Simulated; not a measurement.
# How long does r²SCAN take for Li6MnF8?

The system is a crystal of composition Li6MnF8. A run at the r²SCAN level (15 atoms, 5×5×5 k mesh) finished in 28 s, on 1 thread of an Intel Xeon 6975P-C (Granite Rapids). Every run below took under a minute.

Cell: 15 atoms, space group Fm-3m, edges of 5.960 Å, angles of 60°, 9.98 Å³ per atom. Single points with forces, stress, populations and field gradients, run with an electronic-structure code. Settings: a 5×5×5 k mesh; spin-polarised. Hardware for each run: 1 thread of an Intel Xeon 6975P-C (Granite Rapids).
- PBE+U (plane waves to 420 eV with PAW; U = 3.9 eV on Mn; also fields on a grid): 18 s; gap 4.60 eV, pressure −0.1 GPa, largest force 0.036 eV/Å, net moment 5.00 μB
- r²SCAN (plane waves to 500 eV with PAW): 28 s; gap 3.94 eV, pressure −4.2 GPa, largest force 0.242 eV/Å, net moment 5.00 μB

No ratio is drawn from the two times, since the runs differ in settings.

The r²SCAN run was launched with `dft run input.yaml --threads 1 --pin off --max-ram 3072MiB --backend cpu --events-out ev --progress --plain --runs-dir out`.

Each time is the wall time of a single run on a shared host, where other jobs can slow it. The times of the program are those of a development build of December 2026. With spin, its times can include a search for a lower state. Gaps are read on the k mesh, which can miss the band edges. Results belong to these settings; their convergence is not shown here.
